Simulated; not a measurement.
# The cost of calculations on C2H5BFGa

C2H5BFGa has 10 atoms, and is taken here with a charge of −1 and with spin multiplicity 2. A run at the r²SCAN0/aug-cc-pVTZ level (358 basis functions) needed 27 s, on 4 threads of an Arm Neoverse V2.

Neighbour distances include: Ga–C 1.97 Å, B–F 1.33 Å, C–C 1.34 Å, B–C 1.54 Å. Single point with forces, computed with an electronic-structure code. Settings: aug-cc-pVTZ (358 functions); unrestricted. r²SCAN0 took 27 s on 4 threads of an Arm Neoverse V2. Result: energy −2128.74579 hartree.

Another geometry was used too. Neighbour distances include: Ga–C 2.20 Å, B–F 1.49 Å, C–C 1.51 Å, B–C 1.73 Å. The geometry need not be a minimum. Single point with forces, run with an electronic-structure code. Settings: 6-31G* (98 functions); restricted open-shell; density fitting. B3LYP-D4 took 3.2 s on 4 threads of an Arm Neoverse V2. Result: energy −2128.49453 hartree.

The r²SCAN0/aug-cc-pVTZ run was launched with `dft run in.yaml --threads 4 --pin off --events-out ev --progress --plain --max-ram 10444MiB`.

Each time is the wall time of a single run on a host shared with other jobs, which makes it rough. The program was a development build of December 2026, and later builds may differ in speed. Unless noted, its times include a search for a lower state from other starts. Results belong to these settings; their convergence is not shown here.
